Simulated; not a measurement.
# How long does CCSD(T) take for LiBSiH2I?

LiBSiH2I has 6 atoms, and is taken here with a charge of +1 and with spin multiplicity 1. A run at the CCSD(T)/def2-TZVP level (144 basis functions) finished in 79 s, on 1 thread of an Intel Xeon at 2.5 GHz (Skylake/Cascade Lake). Every run below took under five minutes.

Neighbour distances include: Si–I 2.58 Å, B–I 2.34 Å, B–Si 2.00 Å, Li–B 2.19 Å. Single points, computed with an electronic-structure code. Settings: core potential. Hardware for each run: 1 thread of an Intel Xeon at 2.5 GHz (Skylake/Cascade Lake).

| Method | Basis | Energy (hartree) | Correlation energy (hartree) | HOMO–LUMO gap (eV) | Wall time | Notes |
| --- | --- | --- | --- | --- | --- | --- |
| PBE0 | def2-TZVPD (174 functions) | −620.39871 | – | 3.93 | 18 s | also forces |
| CCSD(T) | def2-TZVP (144 functions) | −619.45302 | −0.76132 | – | 79 s | 10 frozen orbitals |

No ratio is drawn from the two times, since the runs differ in settings.

The CCSD(T)/def2-TZVP run was launched with `dft run input.yaml --threads 1 --pin off --max-ram 2610MiB --events-out events.jsonl --progress --plain --runs-dir runs`.

Times are wall-clock times, each measured once on a host shared with other jobs, which makes it rough. The program was a development build of December 2026, and later builds may differ in speed. Unless noted, its times include a search for a lower state from other starts. Results belong to these settings; their convergence is not shown here.
